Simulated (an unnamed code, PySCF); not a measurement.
# How long does PBE0 take for C4H7BF2O2?

C4H7BF2O2 (SMILES CC(=O)OCCB(F)F) has 16 atoms, and is taken here as neutral and with spin multiplicity 1. An NMR calculation at the PBE0/pcSseg-1 level (188 basis functions) needed 48 s in PySCF, on 1 thread of an Arm Neoverse N1.

Neighbour distances include: C–O 1.20 to 1.43 Å, B–F 1.32 Å, C–C 1.50 to 1.51 Å, B–C 1.56 Å. NMR calculations, run with PySCF 2.14.0 (with in-house routines). Settings: pcSseg-1 (188 functions); density fitting. Each run used 1 thread of an Arm Neoverse N1.

| Method | Mean C shielding (ppm) | Mean H shielding (ppm) | HOMO–LUMO gap (eV) | Wall time | Notes |
| --- | --- | --- | --- | --- | --- |
| KT2 | 118.4 | 28.76 | 5.70 | 59 s |  |
| PBE0 | 115.8 | 28.69 | 8.44 | 48 s | continuum solvent, methanol |

No ratio is drawn from the two times, since the runs differ in settings.

Another geometry was used too. Neighbour distances include: C–O 1.20 to 1.43 Å, B–F 1.31 to 1.32 Å, C–C 1.50 to 1.53 Å, B–C 1.58 Å. Single point, run with the unnamed code. Settings: def2-SVP (161 functions); no search from other starts. r²SCAN-D4 result: energy −531.10567 hartree.

The r²SCAN-D4/def2-SVP run was launched with `dft run input.yaml --threads 4 --pin off --max-ram 7830MiB --events-out events.jsonl --progress --plain --runs-dir runs`.

Times are wall-clock times, each measured once on a shared host, where other jobs can slow it. The unnamed code was a development build of December 2026. Results belong to these settings; their convergence is not shown here.
